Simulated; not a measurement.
# The cost of calculations on CH3BOSi

CH3BOSi has 7 atoms, and is taken here as neutral and with spin multiplicity 1. A run at the CCSD(T)/def2-TZVPP level (177 basis functions) finished in 30 s, on 2 threads of an Arm Neoverse V1.

Neighbour distances include: Si–C 2.16 Å, B–Si 1.91 Å, C–O 1.53 Å, B–O 1.30 Å. Single points, computed with an electronic-structure code. Settings: def2-TZVPP (177 functions). Each one ran with 2 threads of an Arm Neoverse V1.
- PBE-D4: 1.9 s; energy −429.15764 hartree
- r²SCAN-D4: 3.4 s; energy −429.36405 hartree
- B3LYP-D4: 2.5 s; energy −429.49826 hartree
- PBE0-D4: 2.5 s; energy −429.18522 hartree, HOMO–LUMO gap 5.83 eV
- ωB97M-V: 8.0 s; energy −429.39818 hartree
- CCSD(T) (8 frozen orbitals): 30 s; energy −428.73329 hartree, correlation energy −0.66615 hartree

On like hardware and at like settings, r²SCAN-D4 took about 1.8 times as long as PBE-D4, ωB97M-V about 4.3 times and CCSD(T) about 16 times.

The CCSD(T) run was launched with `dft run in.yaml --threads 2 --pin off --events-out ev --progress --plain --max-ram 4352MiB`.

Each time is the wall time of a single run on a host shared with other jobs, which makes it rough. The program was a development build of December 2026, and later builds may differ in speed. Unless noted, its times include a search for a lower state from other starts. Results belong to these settings; their convergence is not shown here.
